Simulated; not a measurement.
# Timings for BSiH6O2F: B3LYP and PBE0

BSiH6O2F has 11 atoms, and is taken here as neutral and with spin multiplicity 1. A geometry optimisation at the PBE0/def2-SVP level (104 basis functions) finished in 46 s, on 2 threads of an Arm Neoverse V2.

Neighbour distances at the start include: Si–O 1.69 Å, B–F 1.33 Å, B–O 1.38 Å, Si–H 1.49 Å. No bond of normal length joins BSiH4OF and H2O, which come within 2.21 Å. Geometry optimisation, computed with an electronic-structure code. Settings: def2-SVP (104 functions). PBE0 took 46 s on 2 threads of an Arm Neoverse V2. Result: energy −567.65438 hartree, dipole 3.88 D.

Neighbour distances at the start include: Si–O 1.69 Å, B–F 1.33 Å, B–O 1.38 Å, Si–H 1.49 Å. No bond of normal length joins BSiH4OF and H2O, which come within 2.21 Å. Geometry optimisation, run with an electronic-structure code. Settings: def2-SVP (104 functions). B3LYP-D4 took 65 s on 2 threads of an Arm Neoverse V1. Result: energy −568.11264 hartree, dipole 2.72 D.

The PBE0 run was launched with `dft run input.yaml --threads 2 --pin off --max-ram 3072MiB --backend cpu --events-out ev --progress --plain --runs-dir out`.

Times are wall-clock times, each measured once on a shared host, where other jobs can slow it. The times of the program are those of a development build of December 2026. Unless noted, its times include a search for a lower state from other starts. The results hold for the settings shown, and need not be converged.
